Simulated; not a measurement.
# C2H7BrO2Si at 8 levels of theory: results, times and hardware

C2H7BrO2Si (SMILES CO[Si](C)(O)Br) has 13 atoms, and is taken here as neutral and with spin multiplicity 1. A run at the CCSD(T)/def2-TZVPP level (312 basis functions) needed 11 s, on one NVIDIA H100 GPU and 2 threads of an AMD EPYC 7R13 (Zen 3). Every run below took under a minute.

Neighbour distances include: Si–Br 2.24 Å, Si–O 1.63 Å, Si–C 1.84 Å, C–O 1.41 Å. Single points, run with an electronic-structure code. Each run used one NVIDIA H100 GPU and 2 threads of an AMD EPYC 7R13 (Zen 3).

| Method | Basis | Energy (hartree) | Correlation energy (hartree) | HOMO–LUMO gap (eV) | Dipole (D) | Wall time | Notes |
| --- | --- | --- | --- | --- | --- | --- | --- |
| PBE-D4 | def2-TZVPP (312 functions) | −3093.99312 | – | 6.77 | 1.44 | 7.5 s | also forces |
| r²SCAN-D4 | def2-TZVPP (312 functions) | −3094.63755 | – | 7.75 | 1.50 | 5.5 s | also forces |
| B3LYP-D4 | def2-TZVPP (312 functions) | −3094.86723 | – | 8.44 | 1.50 | 7.0 s | also forces |
| PBE0-D4 | def2-TZVPP (312 functions) | −3094.12656 | – | 9.06 | – | 5.5 s |  |
| ωB97X-V | def2-TZVPP (312 functions) | −3094.44246 | – | 13.37 | – | 4.8 s |  |
| B2PLYP | def2-TZVPP (312 functions) | −3094.12175 | – | – | – | 3.9 s | 18 frozen orbitals |
| MP2 | def2-QZVPP (597 functions) | −3092.84794 | −1.60901 | – | – | 9.5 s | 18 frozen orbitals |
| CCSD(T) | def2-TZVPP (312 functions) | −3092.47218 | −1.30318 | – | – | 11 s | 18 frozen orbitals |

No ratio to PBE-D4/def2-TZVPP is drawn for the higher levels, because of different settings or a GPU on a shared host.

The CCSD(T)/def2-TZVPP run was launched with `dft run in.yaml --threads 2 --pin off --events-out ev --progress --plain --max-ram 32768MiB --backend cuda --devices 0, --max-vram 18GiB`.

Times are wall-clock times, each measured once on a shared host, where other jobs can slow it. Other jobs may have used the GPU too. The program was a development build of December 2026, and later builds may differ in speed. Unless noted, its times include a search for a lower state from other starts. The results hold for the settings shown, and need not be converged.
